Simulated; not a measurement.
# The cost of calculations on HfCrAgS4

The system is a crystal of composition HfCrAgS4. A run at the r²SCAN level (14 atoms, 5×4×4 k mesh) needed 33 min, on 1 thread of an Intel Xeon at 2.5 GHz (Skylake/Cascade Lake).

Cell: 14 atoms, space group P2, edges of 6.170, 7.132 and 6.553 Å, angles of 90°, 91.5° and 90°, 20.59 Å³ per atom. Single points with forces, stress, populations and field gradients, computed with an electronic-structure code. Settings: a 5×4×4 k mesh; spin-polarised. Each run used 1 thread of an Intel Xeon at 2.5 GHz (Skylake/Cascade Lake).
- PBE (plane waves to 420 eV with PAW): 18 min; gap 0.70 eV, pressure −0.5 GPa, largest force 0.094 eV/Å, net moment 6.00 μB
- r²SCAN (plane waves to 500 eV with PAW): 33 min; gap 1.16 eV, pressure −1.1 GPa, largest force 0.237 eV/Å, net moment 6.00 μB

No cost ratio is given, since the runs differ in settings.

The r²SCAN run was launched with `dft run input.yaml --threads 1 --pin off --max-ram 3072MiB --backend cpu --events-out ev --progress --plain --runs-dir out`.

Each time is the wall time of a single run on a shared host, where other jobs can slow it. The times of the program are those of a development build of December 2026. With spin, its times can include a search for a lower state. Gaps are read on the k mesh, which can miss the band edges. The results hold for the settings shown, and need not be converged.
